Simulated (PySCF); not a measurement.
CH6NP: results and run times by method

CH6NP (SMILES CN=[PH3]) has 9 atoms, and is taken here as neutral and with spin multiplicity 1. An NMR calculation at the B3LYP/pcSseg-2 level (199 basis functions) needed 8.0 s in PySCF, on 1 thread of an Arm Neoverse V2. Every run below took under a minute.

Neighbour distances: P–N 1.56 Å, C–N 1.44 Å, P–H 1.41 to 1.44 Å, C–H 1.10 to 1.11 Å. NMR calculations, run with PySCF 2.14.0 (with in-house routines). Settings: pcSseg-2 (199 functions); density fitting. Hardware for each run: 1 thread of an Arm Neoverse V2.

Method    Mean C shielding (ppm)  Mean H shielding (ppm)  HOMO–LUMO gap (eV)  Wall time
KT2       145.2                   25.90                   4.39                13 s
PBE       142.1                   25.83                   4.40                12 s
B3LYP     142.7                   26.27                   6.04                8.0 s
PBE0      148.4                   26.19                   6.49                7.9 s
mPW1PW91  147.7                   26.26                   6.54                8.0 s

On like hardware and at like settings, PBE0 took about 0.64 times as long as PBE. A ratio under one can come from fewer iterations or a quieter host.

Each time is the wall time of a single run on a shared host, where other jobs can slow it. The results hold for the settings shown, and need not be converged.
